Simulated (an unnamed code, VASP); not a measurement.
# The cost of calculations on SrZnCl4

The system is a crystal of composition SrZnCl4. A relaxation of cell and atoms at the r²SCAN+rVV10 level (12 atoms, 6×6×6 k mesh) took 28 s in the unnamed code, on one NVIDIA H100 GPU and 2 threads of an AMD EPYC 7R13 (Zen 3).

Starting cell: 12 atoms, space group I4_1/a, edges of 8.456 Å, angles of 135.2°, 135.2° and 65.2°, 24.62 Å³ per atom. Relaxation of cell and atoms, computed with the unnamed code. Settings: plane waves to 500 eV with PAW; a 6×6×6 k mesh; no spin polarisation. r²SCAN+rVV10 took 28 s on one NVIDIA H100 GPU and 2 threads of an AMD EPYC 7R13 (Zen 3). Result: relaxed volume 24.88 Å³/atom, gap 5.21 eV.

The cell is the same as at the start above. Single point with forces and stress, computed with VASP 6.6.1. Settings: plane waves to 500 eV with PAW (Cl, Sr_sv, Zn); a 4×4×4 k mesh; no spin polarisation; PBEsol. Result: gap 4.41 eV, pressure 0.1 GPa, largest force 0.008 eV/Å.

Each time is the wall time of a single run on a host shared with other jobs, which makes it rough. Other jobs may have used the GPU too. The unnamed code was a development build of December 2026, and later builds may differ in speed. Gaps are read on the k mesh, which can miss the band edges. The results hold for the settings shown, and need not be converged.
